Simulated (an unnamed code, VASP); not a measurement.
# How long does r²SCAN take for LaN?

The system is a crystal of composition LaN. A relaxation of cell and atoms at the r²SCAN+rVV10 level (4 atoms, 8×8×6 k mesh) needed 80 s in the unnamed code, on 2 threads of an AMD EPYC 7R13 (Zen 3).

Starting cell: 4 atoms, space group Cmcm, edges of 5.997, 5.997 and 3.689 Å, angles of 90°, 90° and 145.5°, 18.78 Å³ per atom. Relaxation of cell and atoms, run with the unnamed code. Settings: plane waves to 500 eV with PAW; an 8×8×6 k mesh; no spin polarisation. r²SCAN+rVV10 took 80 s on 2 threads of an AMD EPYC 7R13 (Zen 3). Result: relaxed volume 18.81 Å³/atom, gap 0.59 eV.

The cell is the same as at the start above. Single point with forces and stress, run with VASP 6.6.1. Settings: plane waves to 600 eV with PAW (La, N); a 6×6×6 k mesh; no spin polarisation; PBEsol. Result: gap 0.16 eV, pressure −0.2 GPa, largest force 0.022 eV/Å.

The r²SCAN+rVV10 run was launched with `dft run input.yaml --threads 2 --pin off --max-ram 29491MiB --backend cpu --events-out ev --progress --plain --runs-dir out`.

Each time is the wall time of a single run on a shared host, where other jobs can slow it. The times of the unnamed code are those of a development build of December 2026. Gaps are read on the k mesh, which can miss the band edges. Results belong to these settings; their convergence is not shown here.
